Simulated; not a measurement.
# Al2N2H4: results and run times by method

Al2N2H4 (SMILES [NH2][AlH][NH][Al]) has 8 atoms, and is taken here as neutral and with spin multiplicity 1. A run at the CCSD(T)/def2-TZVP level (160 basis functions) took 50 s, on 2 threads of an AMD EPYC (Zen 3). Every run below took under a minute.

Neighbour distances: Al–N 1.78 to 1.82 Å, Al–H 1.58 Å, N–H 1.02 to 1.03 Å. Single points, run with an electronic-structure code. Each run used 2 threads of an AMD EPYC (Zen 3).

| Method | Basis | Energy (hartree) | Correlation energy (hartree) | HOMO–LUMO gap (eV) | Dipole (D) | Wall time | Notes |
| --- | --- | --- | --- | --- | --- | --- | --- |
| PBE0 | def2-TZVPD (196 functions) | −596.55619 | – | 4.86 | 0.27 | 19 s | also forces |
| CCSD(T) | def2-TZVP (160 functions) | −595.82047 | −0.60383 | – | – | 50 s | 12 frozen orbitals |

No ratio is drawn from the two times, since the runs differ in settings.

The CCSD(T)/def2-TZVP run was launched with `dft run input.yaml --threads 2 --pin off --max-ram 4350MiB --events-out events.jsonl --progress --plain --runs-dir runs`.

Times are wall-clock times, each measured once on a host shared with other jobs, which makes it rough. The times of the program are those of a development build of December 2026. Unless noted, its times include a search for a lower state from other starts. The results hold for the settings shown, and need not be converged.
